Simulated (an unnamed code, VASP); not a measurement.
# Pb2SnO4 at 4 levels of theory: results, times and hardware

The system is a periodic cell of composition Pb2SnO4. A relaxation of cell and atoms at the r²SCAN level (28 atoms, 4×4×4 k mesh) took 3.0 min in the unnamed code, on 8 threads of an Intel Xeon Platinum 8559C (Emerald Rapids).

Starting cell: 28 atoms, space group P4_2/mbc, edges of 8.925, 8.925 and 6.474 Å, angles of 90°, 18.42 Å³ per atom. Relaxations of cell and atoms, computed with the unnamed code. Settings: a 4×4×4 k mesh; no spin polarisation. Each one ran with 8 threads of an Intel Xeon Platinum 8559C (Emerald Rapids).
- PBE-D3(BJ) (plane waves to 420 eV with PAW): 2.5 min; relaxed volume 17.76 Å³/atom, gap 2.13 eV
- PBEsol (plane waves to 420 eV with PAW): 2.5 min; relaxed volume 17.46 Å³/atom, gap 2.12 eV
- r²SCAN (plane waves to 500 eV with PAW): 3.0 min; relaxed volume 17.58 Å³/atom, gap 2.69 eV

No ratio to PBE-D3(BJ) is drawn for r²SCAN, since the runs differ in settings.

Another cell: 28 atoms, space group P4_2/mbc, edges of 8.802, 8.802 and 6.358 Å, angles of 90°, 17.59 Å³ per atom. Single points with forces and stress, run with VASP 6.6.1. Settings: no spin polarisation.
- LDA (plane waves to 600 eV with PAW (O, Pb_d, Sn_d); 2×2×4 mesh; also fields on a grid): gap 2.10 eV, pressure −3.3 GPa, largest force 0.299 eV/Å
- r²SCAN (plane waves to 580 eV with PAW (O, Pb_d, Sn_d); 3×3×3 mesh; also field gradients): gap 2.70 eV, pressure 0.1 GPa, largest force 0.018 eV/Å

The r²SCAN (unnamed code) run was launched with `dft run input.yaml --threads 8 --pin off --max-ram 22528MiB --backend cpu --events-out ev --progress --plain --runs-dir out`.

Times are wall-clock times, each measured once on a shared host, where other jobs can slow it. The times of the unnamed code are those of a development build of December 2026. Gaps are read on the k mesh, which can miss the band edges. Results belong to these settings; their convergence is not shown here.
